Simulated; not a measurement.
# What PBE and MP2 cost for MnN3H9F3

MnN3H9F3 has 16 atoms, and is taken here with a charge of −1 and with spin multiplicity 2. A run at the MP2/def2-SVPD level (235 basis functions) took 37 s, on 4 threads of an Intel Xeon Platinum 8488C (Sapphire Rapids), building on an earlier run. Every run below took under five minutes.

Neighbour distances: Mn–F 1.96 to 2.03 Å, Mn–N 2.09 to 2.10 Å, N–H 1.02 to 1.03 Å. No bond of normal length joins MnN2H6F3 and NH3, which come within 1.92 Å. Single points, run with an electronic-structure code. Settings: unrestricted; no search from other starts; started from an earlier run. Each run used 4 threads of an Intel Xeon Platinum 8488C (Sapphire Rapids).

| Method | Basis | Energy (hartree) | Correlation energy (hartree) | Wall time | Notes |
| --- | --- | --- | --- | --- | --- |
| PBE-D4 | def2-TZVPD (360 functions) | −1619.90040 | – | 23 s |  |
| B97M-V | def2-TZVPD (360 functions) | −1620.20569 | – | 77 s |  |
| r²SCAN-D4 | def2-TZVPD (360 functions) | −1620.38278 | – | 52 s |  |
| HF | 6-31G (99 functions) | −1616.57904 | – | 5.5 s |  |
| BHLYP-D4 | def2-TZVPD (360 functions) | −1620.37211 | – | 72 s |  |
| HSE06-D4 | def2-TZVPD (360 functions) | −1619.88080 | – | 72 s |  |
| PBE0-D4 | def2-TZVPD (360 functions) | −1619.91089 | – | 60 s |  |
| MP2 | def2-SVPD (235 functions) | −1617.87914 | −1.51475 | 37 s | 11 frozen orbitals |

No ratio to PBE-D4/def2-TZVPD is drawn for the higher levels, because of different settings or a start from an earlier run. The highest filled level lies above zero in at least one run, where the extra charge is then held only by the finite basis. ⟨S²⟩ of the unrestricted determinant reaches 2.31, against 0.75 for a pure spin state.

The MP2/def2-SVPD run was launched with `dft run in.yaml --threads 4 --pin off --events-out ev --progress --plain --max-ram 8704MiB`.

Each time is the wall time of a single run on a host shared with other jobs, which makes it rough. The times of the program are those of a development build of December 2026. The results hold for the settings shown, and need not be converged.
